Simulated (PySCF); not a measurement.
# The cost of calculations on C6H11NO

C6H11NO (SMILES CNC(C)=CC(C)=O) has 19 atoms, and is taken here as neutral and with spin multiplicity 1. An NMR calculation at the PBE0/6-31G* level (134 basis functions) finished in 21 s in PySCF, on 1 thread of an Intel Xeon Platinum 8259CL (Cascade Lake).

Neighbour distances include: C–O 1.22 Å, C–N 1.36 to 1.44 Å, C–C 1.36 to 1.52 Å, N–H 1.01 Å. NMR calculations, computed with PySCF 2.14.0 (with in-house routines). Settings: density fitting. Each one ran with 1 thread of an Intel Xeon Platinum 8259CL (Cascade Lake).

| Method | Basis | Mean C shielding (ppm) | Mean H shielding (ppm) | HOMO–LUMO gap (eV) | Wall time |
| --- | --- | --- | --- | --- | --- |
| BP86 | pcSseg-1 (191 functions) | 94.7 | 28.85 | 3.45 | 59 s |
| PBE0 | 6-31G* (134 functions) | 113.7 | 29.75 | 5.65 | 21 s |

No ratio is drawn from the two times, since the runs differ in settings.

Each time is the wall time of a single run on a shared host, where other jobs can slow it. The results hold for the settings shown, and need not be converged.
